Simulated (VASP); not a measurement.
# CdS (Hawleyite) (F-43m) in VASP: notebook, part 2 of 2

VASP 6.6.1. The steps go on from the part before.

### Step 4. Phonons, LDA

The input, INCAR:

```
SYSTEM = CdS
PREC     = Accurate       ! precision mode
ENCUT    = 520            ! plane-wave cutoff, eV
EDIFF    = 1E-8           ! SCF threshold, eV
ISMEAR   = 0              ! smearing method
SIGMA    = 0.01           ! smearing width, eV
LREAL    = .False.        ! projectors in reciprocal space
LASPH    = .True.         ! aspherical terms in the spheres
NELM     = 80             ! most SCF steps
ALGO     = Normal         ! electronic algorithm
ISIF     = 2              ! what is computed and relaxed
LWAVE    = .False.        ! write WAVECAR
LCHARG   = .False.        ! write CHGCAR
GGA      = CA             ! functional
IBRION   = 8              ! ionic algorithm
NSW      = 1              ! ionic steps
LEPSILON = .True.         ! dielectric tensor by DFPT
```

The input, KPOINTS:

```
Automatic mesh
0
Gamma
  6 6 6
  0 0 0
```

The input, POSCAR:

```
CdS
1.0
    0.0000000000      2.9165000000      2.9165000000
    2.9165000000      0.0000000000      2.9165000000
    2.9165000000      2.9165000000      0.0000000000
Cd S
1 1
Direct
    0.0000000000      0.0000000000      0.0000000000
    0.7500000000      0.7500000000      0.7500000000
```

Potentials or basis: VASP PAW LDA potentials, release 64 (Cd, S).

On the command line:

```
$ cat potpaw_LDA.64/Cd/POTCAR potpaw_LDA.64/S/POTCAR > POTCAR
$ mpirun -np 1 vasp_std > vasp.out
```

OUTCAR:

```text
SYSTEM = CdS
   PREC = Accurate
   ENCUT = 520
   EDIFF = 1E-8
   ISMEAR = 0
   LREAL = .False.
   LASPH = .True.
   NELM = 80
   ISIF = 2
   GGA = CA
   IBRION = 8
   NSW = 1
   LEPSILON = .True.

 ion  position               nearest neighbor table
   1  0.000  0.000  0.000-   2 2.53   2 2.53   2 2.53   2 2.53
   2  0.750  0.750  0.750-   1 2.53   1 2.53   1 2.53   1 2.53

  LATTYP: Found a face centered cubic cell.
 ALAT       =     5.8330000000

  Lattice vectors:

 A1 = (   0.0000000000,   2.9165000000,   2.9165000000)
 A2 = (   2.9165000000,   0.0000000000,   2.9165000000)
 A3 = (   2.9165000000,   2.9165000000,   0.0000000000)

Analysis of symmetry for initial positions (statically):
=====================================================================
 Subroutine PRICEL returns:
 Original cell was already a primitive cell.

 Routine SETGRP: Setting up the symmetry group for a
 face centered cubic supercell.

 Subroutine GETGRP returns: Found 24 space group operations
 (whereof 24 operations were pure point group operations)
 out of a pool of 48 trial point group operations.

The static configuration has the point symmetry T_d .

Analysis of symmetry for dynamics (positions and initial velocities):
=====================================================================
 Subroutine PRICEL returns:
 Original cell was already a primitive cell.

 Routine SETGRP: Setting up the symmetry group for a
 face centered cubic supercell.

 Subroutine GETGRP returns: Found 24 space group operations
 (whereof 24 operations were pure point group operations)
 out of a pool of 48 trial point group operations.

The dynamic configuration has the point symmetry T_d .

 Subroutine INISYM returns: Found 24 space group operations
 (whereof 24 operations are pure point group operations),
 and found     1 'primitive' translations

----------------------------------------------------------------------------------------

                                     Primitive cell

  volume of cell :      49.6153

  direct lattice vectors                    reciprocal lattice vectors
     0.000000000  2.916500000  2.916500000    -0.171438368  0.171438368  0.171438368
     2.916500000  0.000000000  2.916500000     0.171438368 -0.171438368  0.171438368
     2.916500000  2.916500000  0.000000000     0.171438368  0.171438368 -0.171438368

  length of vectors
     4.124553855  4.124553855  4.124553855     0.296939964  0.296939964  0.296939964

  position of ions in fractional coordinates (direct lattice)
     0.000000000  0.000000000  0.000000000
     0.750000000  0.750000000  0.750000000

  ion indices of the primitive-cell ions
[... 435 lines left out ...]
    -0.00036  0.69602  0.00000
     0.69602 -0.00036  0.00000
     0.00000  0.00000  0.00025

--------------------------------------- Ionic step        4  -------------------------------------------

------------------------ aborting loop because EDIFF is reached ----------------------------------------

[... ionic steps 5 to 6 ...]

--------------------------------------- Ionic step        7  -------------------------------------------

 Free energy of the ion-electron system (eV)
  ---------------------------------------------------
  ---------------------------------------------------
  free energy    TOTEN  =        -0.10596272 eV

  energy without entropy =       -0.10596272

------------------------ aborting loop because EDIFF is reached ----------------------------------------

 INTERNAL STRAIN TENSOR  FOR ION    2  DIRECTION 1   (eV/Angst):
 -----------------------------------------------------------------------------
    -0.00802  0.00000  0.00000
     0.00000  0.00826  5.85571
     0.00000  5.85571  0.00826

 MACROSCOPIC STATIC DIELECTRIC TENSOR (including local field effects in DFT)
 ------------------------------------------------------
           9.269688    -0.000000    -0.000000
          -0.000000     9.269688     0.000000
           0.000000     0.000000     9.269688
 ------------------------------------------------------

 PIEZOELECTRIC TENSOR (including local field effects)  for field in x, y, z        (e  Angst)
          XX          YY          ZZ          XY          YZ          ZX
  --------------------------------------------------------------------------------
  x     0.00000    -0.00000    -0.00000     0.00000     2.17831     0.00000
  y     0.00000    -0.00000     0.00000     0.00000     0.00000     2.17831
  z     0.00000    -0.00000    -0.00000     2.17831     0.00000     0.00000

 PIEZOELECTRIC TENSOR (including local field effects)  for field in x, y, z        (C/m^2)
          XX          YY          ZZ          XY          YZ          ZX
  --------------------------------------------------------------------------------
  x     0.00000    -0.00000    -0.00000     0.00000     0.70342     0.00000
  y     0.00000    -0.00000     0.00000     0.00000     0.00000     0.70342
  z     0.00000    -0.00000    -0.00000     0.70342     0.00000     0.00000

 BORN EFFECTIVE CHARGES (including local field effects) (in |e|, cummulative output)
 ---------------------------------------------------------------------------------
 ion    1
    1     2.32271     0.00000     0.00000
    2     0.00000     2.32271     0.00000
    3     0.00000     0.00000     2.32271
 ion    2
    1    -2.32271     0.00000     0.00000
    2    -0.00000    -2.32271    -0.00000
    3     0.00000    -0.00000    -2.32271

 INTERNAL STRAIN TENSOR FOR ION    2 for displacements in x,y,z  (eV/Angst):
          X           Y           Z          XY          YZ          ZX
  --------------------------------------------------------------------------------
  x    -0.00000     0.00000     0.00000     0.00000     5.85571     0.00000
  y     0.00000    -0.00000     0.00000     0.00000     0.00000     5.85571
  z     0.00000     0.00000    -0.00000     5.85571     0.00000     0.00000

 SECOND DERIVATIVES (NOT SYMMETRIZED)
 ------------------------------------
               1X          1Y          1Z          2X          2Y          2Z
  1X    -4.921294    0.000000    0.000000    4.921294    0.000000    0.000000
  1Y     0.000000   -4.921294    0.000000    0.000000    4.921294    0.000000
  1Z     0.000000    0.000000   -4.921294    0.000000    0.000000    4.921294
  2X     4.895641    0.000000    0.000000   -4.895641    0.000000    0.000000
  2Y     0.000000    4.895641    0.000000    0.000000   -4.895641    0.000000
  2Z     0.000000    0.000000    4.895641    0.000000    0.000000   -4.895641

 Eigenvectors and eigenvalues of the dynamical matrix
 ----------------------------------------------------

   1 f  =    6.929162 THz    43.537209 2PiTHz  231.131966 cm-1    28.656699 meV
             X         Y         Z           dx          dy          dz
      0.000000  0.000000  0.000000     0.000000    0.472070    0.000000
      4.374750  4.374750  4.374750     0.000000   -0.881561    0.000000
[... 21 lines left out ...]
   6 f/i=    0.007535 THz     0.047345 2PiTHz    0.251347 cm-1     0.031163 meV
             X         Y         Z           dx          dy          dz
      0.000000  0.000000  0.000000     0.000000    0.000000    0.881561
      4.374750  4.374750  4.374750     0.000000    0.000000    0.472070

--------------------------------------------------------------------------------------------------------

 MACROSCOPIC STATIC DIELECTRIC TENSOR IONIC CONTRIBUTION
 ------------------------------------------------------
           4.008615     0.000000     0.000000
           0.000000     4.008615     0.000000
           0.000000     0.000000     4.008615
 ------------------------------------------------------

 ELASTIC MODULI CONTR FROM IONIC RELAXATION (kBar)
 Direction    XX          YY          ZZ          XY          YZ          ZX
 --------------------------------------------------------------------------------
 XX          -0.0000      0.0000      0.0000     -0.0000      0.0000     -0.0000
 YY           0.0000     -0.0000     -0.0000     -0.0000     -0.0000      0.0000
 ZZ           0.0000     -0.0000     -0.0000      0.0000     -0.0000     -0.0000
 XY          -0.0000     -0.0000      0.0000   -229.8969      0.0000      0.0000
 YZ           0.0000     -0.0000     -0.0000      0.0000   -229.8969      0.0000
 ZX          -0.0000      0.0000     -0.0000      0.0000      0.0000   -229.8969
 --------------------------------------------------------------------------------

 PIEZOELECTRIC TENSOR IONIC CONTR  for field in x, y, z        (C/m^2)
          XX          YY          ZZ          XY          YZ          ZX
  --------------------------------------------------------------------------------
  x     0.00000    -0.00000    -0.00000     0.00000    -0.90331     0.00000
  y    -0.00000     0.00000    -0.00000    -0.00000    -0.00000    -0.90331
  z    -0.00000    -0.00000     0.00000    -0.90331     0.00000    -0.00000
```

Wall time 2.7 min (1 thread of Intel Xeon 6975P-C, shared host); peak memory 0.23 GiB.

Results:

```yaml
Electronic_dielectric_tensor_diagonal: 9.27
Born_charges_mean_of_the_diagonal: Cd +2.32; S -2.32 e
Highest_phonon_frequency_at_Γ_LO-TO_splitting_left_out: 231 cm⁻¹
```

Phonon frequencies in cm⁻¹ (negative: imaginary):
```
              q point        frequencies
(0.000, 0.000, 0.000)  0 0 0 231 231 231
```

Electronic dielectric tensor:
```
9.27 0.00 0.00
0.00 9.27 0.00
0.00 0.00 9.27
```

Born effective charge tensors (e):
atom 1, Cd
```
2.32 0.00 0.00
0.00 2.32 0.00
0.00 0.00 2.32
```
atom 2, S
```
-2.32  0.00  0.00
 0.00 -2.32  0.00
 0.00  0.00 -2.32
```

Caveat: the atoms weren't relaxed first, which shifts response properties.

### Step 5. Elastic constants, LDA

The input, INCAR:

```
PREC = Accurate ; ENCUT = 600
EDIFF = 1E-8 ; ISMEAR = 0
SIGMA = 0.01 ; LREAL = F
LASPH = T ; NELM = 60
ALGO = Normal ; ISIF = 3
LWAVE = F ; LCHARG = F
GGA = CA ; NBANDS = 16
IBRION = 6 ; NFREE = 2
POTIM = 0.015 ; NSW = 1
```

The input, KPOINTS:

```
Automatic mesh
0
Gamma
  6 6 6
```

POSCAR is that of step 4.

On the command line:

```
$ cat potpaw_LDA.64/Cd/POTCAR potpaw_LDA.64/S/POTCAR > POTCAR
$ mpirun -np 1 vasp_std > vasp.out
```

Run time: 10 min. Hardware: 1 thread of Intel Xeon 6975P-C, shared host; peak memory 0.26 GiB.

The run converged. Its results:

```
Elastic constants C11, C12, C44                         : 74, 51, 29 GPa
Voigt bulk modulus                                      : 58 GPa
Highest phonon frequency at Γ, LO-TO splitting left out : 231 cm⁻¹
```

Phonon frequencies in cm⁻¹ (negative: imaginary):
```csv
q point,frequencies
"(0.000, 0.000, 0.000)",0 0 0 231 231 231
```

Elastic tensor in Voigt notation (GPa, in the Cartesian axes of the cell as first typed):
```
74 51 51  0  0  0
51 74 51  0  0  0
51 51 74  0  0  0
 0  0  0 29  0  0
 0  0  0  0 29  0
 0  0  0  0  0 29
```

Clamped-ion elastic tensor (GPa):
```
74 51 51  0  0  0
51 74 51  0  0  0
51 51 74  0  0  0
 0  0  0 53  0  0
 0  0  0  0 53  0
 0  0  0  0  0 53
```

Note on the elastic constants: the cell is under a tension of 2.0 GPa (a pressure of −2.0 GPa), the mean of the first three numbers on OUTCAR's first "in kB" line. By the convention of its IBRION = 6 tables, VASP leaves the pressure out of the nine constants of the upper-left block (C11, C12, …, C33). The slopes of stress against strain, which give the moduli and decide stability, include it. So 2.0 GPa was taken from those nine, and the others, such as C44, are unchanged. That makes C11 74 GPa in place of 76, and the Voigt bulk modulus 58 GPa in place of 60.

Caveat: the cell is under stress, which shifts elastic constants.

### Step 6. The runs side by side

| task | level | potentials or basis | spin | k mesh | cutoff (eV) | smearing | window | valence sp | range from | dipole correction | ions in elastic constants | gap on the mesh (eV) |
| --- | --- | --- | --- | --- | --- | --- | --- | --- | --- | --- | --- | --- |
| optics ip | AM05 | VASP PAW PBE potentials, release 64 (Cd, S) | off | 8 × 8 × 8 | 320 | gaussian 0.02 eV | 12 | 8 | a published table | - | - | 1.13 |
| optics ip | PBE | VASP PAW PBE potentials, release 64 (Cd, S) | non-collinear, SOC | 8 × 8 × 8 | 320 | gaussian 0.02 eV | 12 | 8 | a published table | - | - | 1.13 |
| phonons | LDA | VASP PAW LDA potentials, release 64 (Cd, S) | off | 6 × 6 × 6 | 520 | gaussian 0.01 eV | - | - | - | no | - | - |
| elastic constants | LDA | VASP PAW LDA potentials, release 64 (Cd, S) | off | 6 × 6 × 6 | 600 | gaussian 0.01 eV | - | - | - | no | relaxed | - |

Alike in all rows: cell as given.

Caveats: the cutoff is under 1.25 times the usual one of these potentials, so pressure, stress and relaxed cells hold a basis-set (Pulay) error (some runs); the PAW data sets were made with another functional, which shifts forces and pressure a little (some runs); the atoms weren't relaxed first, which shifts response properties (some runs); the cell is under stress, which shifts elastic constants (some runs).

Total energies depend on the potentials used, so only differences within one code and one set of settings carry meaning.
